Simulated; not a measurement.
# The cost of calculations on Si2H2O

Si2H2O (SMILES O[SiH]=[Si]) has 5 atoms, and is taken here as neutral and with spin multiplicity 1. A run at the r²SCAN-D4/def2-SVP level (60 basis functions) finished in 0.74 s, on 1 thread of an Intel Xeon 6975P-C (Granite Rapids). Every run below took under ten seconds.

Neighbour distances: Si–Si 2.18 Å, Si–O 1.67 Å, Si–H 1.49 Å, O–H 0.95 Å. Single points, computed with an electronic-structure code. Hardware for each run: 1 thread of an Intel Xeon 6975P-C (Granite Rapids).

| Method | Basis | Energy (hartree) | HOMO–LUMO gap (eV) | Wall time | Notes |
| --- | --- | --- | --- | --- | --- |
| r²SCAN-D4 | def2-SVP (60 functions) | −654.98646 | 0.75 | 0.74 s | no search from other starts |
| HF | STO-3G (25 functions) | −646.02616 | – | 0.10 s |  |

No ratio is drawn from the two times, since the runs differ in settings.

The r²SCAN-D4/def2-SVP run was launched with `dft run input.yaml --threads 1 --pin off --max-ram 2610MiB --events-out events.jsonl --progress --plain --runs-dir runs`.

Times are wall-clock times, each measured once on a shared host, where other jobs can slow it. The program was a development build of December 2026, and later builds may differ in speed. Unless noted, its times include a search for a lower state from other starts. Results belong to these settings; their convergence is not shown here.
